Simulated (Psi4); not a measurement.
# What PBE0-1/3 and B2PLYP cost for SiPH3Cl

SiPH3Cl has 6 atoms, and is taken here with a charge of +1 and with spin multiplicity 1. A run at the B2PLYP/aug-cc-pVDZ level (108 basis functions) needed 36 s in Psi4, on 1 thread of an Intel Xeon Platinum 8488C (Sapphire Rapids). Every run below took under a minute.

Neighbour distances: Si–Cl 2.03 Å, Si–P 2.23 Å, P–H 1.39 Å, Si–H 1.46 Å. Single points, run with Psi4 1.11. Each run used 1 thread of an Intel Xeon Platinum 8488C (Sapphire Rapids).

| Method | Basis | Energy (hartree) | Wall time | Notes |
| --- | --- | --- | --- | --- |
| PBE0-1/3 | jun-cc-pVTZ (171 functions) | −1092.17962 | 26 s | unrestricted; density fitting; also forces |
| B2PLYP | aug-cc-pVDZ (108 functions) | −1092.10771 | 36 s | 15 frozen orbitals; density fitting for correlation |

No cost ratio is given, since the runs differ in settings.

The B2PLYP/aug-cc-pVDZ run was launched with `python job.py`.

Times are wall-clock times, each measured once on a shared host, where other jobs can slow it. The results hold for the settings shown, and need not be converged.
